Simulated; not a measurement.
# The cost of calculations on CH6FNSi3

CH6FNSi3 (SMILES N#C[Si](F)([SiH3])[SiH3]) has 12 atoms, and is taken here as neutral and with spin multiplicity 1. A run at the CCSD(T)/def2-SVP level (126 basis functions) took 11 s, on 2 threads of an Intel Xeon 6975P-C (Granite Rapids). Every run below took under a minute.

Neighbour distances include: Si–Si 2.35 Å, Si–F 1.64 Å, Si–C 1.86 Å, C–N 1.16 Å. Single points, computed with an electronic-structure code. Each one ran with 2 threads of an Intel Xeon 6975P-C (Granite Rapids).
- MP2 (def2-TZVPP, 303 functions; 18 frozen orbitals): 12 s; energy −1063.16858 hartree, correlation energy −0.94976 hartree
- CCSD(T) (def2-SVP, 126 functions; 18 frozen orbitals): 11 s; energy −1062.50594 hartree, correlation energy −0.84056 hartree

No cost ratio is given, since the runs differ in settings.

Another geometry was used too. Neighbour distances include: Si–Si 2.32 Å, Si–F 1.63 Å, Si–C 1.88 Å, C–N 1.15 Å. Single point, run with an electronic-structure code. Settings: def2-SVP (126 functions); no search from other starts. r²SCAN-D4 took 1.4 s on 2 threads of an Intel Xeon 6975P-C (Granite Rapids). Result: energy −1064.21475 hartree, HOMO–LUMO gap 5.29 eV.

The CCSD(T)/def2-SVP run was launched with `dft run input.yaml --threads 2 --pin off --max-ram 5220MiB --events-out events.jsonl --progress --plain --runs-dir runs`.

Times are wall-clock times, each measured once on a shared host, where other jobs can slow it. The program was a development build of December 2026, and later builds may differ in speed. Unless noted, its times include a search for a lower state from other starts. The results hold for the settings shown, and need not be converged.
